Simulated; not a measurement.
# Timings for GaGeH4Cl: HF and r²SCAN

GaGeH4Cl (SMILES [Cl][GeH2][GaH2]) has 7 atoms, and is taken here as neutral and with spin multiplicity 1. A run at the r²SCAN-D4/def2-SVP level (102 basis functions) took 1.0 s, on 2 threads of an Intel Xeon 6975P-C (Granite Rapids).

Neighbour distances: Ga–Ge 2.46 Å, Ge–Cl 2.12 Å, Ge–H 1.54 Å, Ga–H 1.60 Å. Single points, computed with an electronic-structure code. Each one ran with 2 threads of an Intel Xeon 6975P-C (Granite Rapids).

| Method | Basis | Energy (hartree) | HOMO–LUMO gap (eV) | Wall time | Notes |
| --- | --- | --- | --- | --- | --- |
| r²SCAN-D4 | def2-SVP (102 functions) | −4463.78623 | 3.89 | 1.0 s | no search from other starts |
| HF | STO-3G (49 functions) | −4409.59069 | – | 0.78 s |  |

No ratio is drawn from the two times, since the runs differ in settings.

The r²SCAN-D4/def2-SVP run was launched with `dft run input.yaml --threads 2 --pin off --max-ram 4350MiB --events-out events.jsonl --progress --plain --runs-dir runs`.

Times are wall-clock times, each measured once on a host shared with other jobs, which makes it rough. The program was a development build of December 2026, and later builds may differ in speed. Unless noted, its times include a search for a lower state from other starts. Results belong to these settings; their convergence is not shown here.
